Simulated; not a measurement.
# The cost of calculations on CaMg5

The system is a crystal of composition CaMg5. A relaxation of cell and atoms at the r²SCAN level (6 atoms, 6×6×8 k mesh) took 4.4 min, on 1 thread of a virtual AMD Turin (Zen 5). Every run below took under five minutes.

Starting cell: 6 atoms, space group P-62m, edges of 5.844, 5.844 and 5.171 Å, angles of 90°, 90° and 120°, 25.49 Å³ per atom. Relaxations of cell and atoms, computed with an electronic-structure code. Settings: a 6×6×8 k mesh; no spin polarisation.
- PBE (plane waves to 420 eV with PAW): 61 s on 1 thread of an Arm Neoverse V2; relaxed volume 25.78 Å³/atom, no gap
- r²SCAN (plane waves to 500 eV with PAW): 4.4 min on 1 thread of a virtual AMD Turin (Zen 5); relaxed volume 25.97 Å³/atom, no gap

No ratio is drawn from the two times, since the runs differ in hardware and settings.

The r²SCAN run was launched with `dft run input.yaml --threads 1 --pin off --max-ram 3072MiB --backend cpu --events-out ev --progress --plain --runs-dir out`.

Each time is the wall time of a single run on a shared host, where other jobs can slow it. The times of the program are those of a development build of December 2026. The results hold for the settings shown, and need not be converged.
